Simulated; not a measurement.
# What PBE and PBE0 cost for C2H11N4Nb

C2H11N4Nb has 18 atoms, and is taken here with a charge of −1 and with spin multiplicity 2. A run at the PBE0-D4/def2-TZVPD level (361 basis functions) took 33 s, on 4 threads of an Arm Neoverse V2.

Neighbour distances include: Nb–N 1.77 to 2.01 Å, C–N 1.43 Å, C–C 1.53 Å, N–H 1.02 to 1.03 Å. Single points, computed with an electronic-structure code. Settings: def2-TZVPD (361 functions); unrestricted; no search from other starts; core potential. Each run used 4 threads of an Arm Neoverse V2.

| Method | Energy (hartree) | Wall time | Notes |
| --- | --- | --- | --- |
| PBE-D4 | −358.73723 | 14 s | started from an earlier run |
| r²SCAN-D4 | −358.92448 | 26 s | started from an earlier run |
| PBE0-D4 | −358.69925 | 33 s |  |

No ratio to PBE-D4 is drawn for r²SCAN-D4 or PBE0-D4, because of different settings or a start from an earlier run. The highest filled level lies above zero in at least one run, where the extra charge is then held only by the finite basis.

The PBE0-D4 run was launched with `dft run in.yaml --threads 4 --pin off --events-out ev --progress --plain --max-ram 4787MiB`.

Times are wall-clock times, each measured once on a shared host, where other jobs can slow it. The times of the program are those of a development build of December 2026. The results hold for the settings shown, and need not be converged.
